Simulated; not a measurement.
How long does CCSD(T) take for C3H4Li?

C3H4Li (SMILES [Li][CH][CH][CH2]) has 8 atoms, and is taken here as neutral and with spin multiplicity 2. A run at the CCSD(T)/def2-SVP level (71 basis functions) finished in 19 s, on 1 thread of an Intel Xeon at 2.5 GHz (Skylake/Cascade Lake).

Neighbour distances: C–C 1.39 to 1.41 Å, Li–C 1.95 Å, C–H 1.09 to 1.10 Å. Single points, computed with an electronic-structure code. Settings: unrestricted. Each one ran with 1 thread of an Intel Xeon at 2.5 GHz (Skylake/Cascade Lake).

Method   Basis                       Energy (hartree)  Correlation energy (hartree)  Dipole (D)  Wall time  Notes
PBE0     def2-TZVPD (164 functions)  −124.02555        –                             5.74        13 s       also forces
MP2      def2-TZVPP (168 functions)  −123.84436        −0.49663                      –           13 s       3 frozen orbitals
CCSD(T)  def2-SVP (71 functions)     −123.65100        −0.43701                      –           19 s       3 frozen orbitals

No ratio to PBE0/def2-TZVPD is drawn for MP2/def2-TZVPP or CCSD(T)/def2-SVP, since the runs differ in settings. ⟨S²⟩ of the unrestricted determinant reaches 0.95, against 0.75 for a pure spin state.

Another geometry was used too. Neighbour distances: C–C 1.37 to 1.39 Å, Li–C 1.89 Å, C–H 1.08 to 1.09 Å. Single point, computed with an electronic-structure code. Settings: def2-SVP (71 functions); unrestricted; no search from other starts. r²SCAN-D4 took 7.2 s on 1 thread of an Intel Xeon at 2.5 GHz (Skylake/Cascade Lake). Result: energy −123.97705 hartree.

The CCSD(T)/def2-SVP run was launched with:
    dft run input.yaml --threads 1 --pin off --max-ram 2610MiB --events-out events.jsonl --progress --plain --runs-dir runs

Each time is the wall time of a single run on a host shared with other jobs, which makes it rough. The times of the program are those of a development build of December 2026. Unless noted, its times include a search for a lower state from other starts. The results hold for the settings shown, and need not be converged.
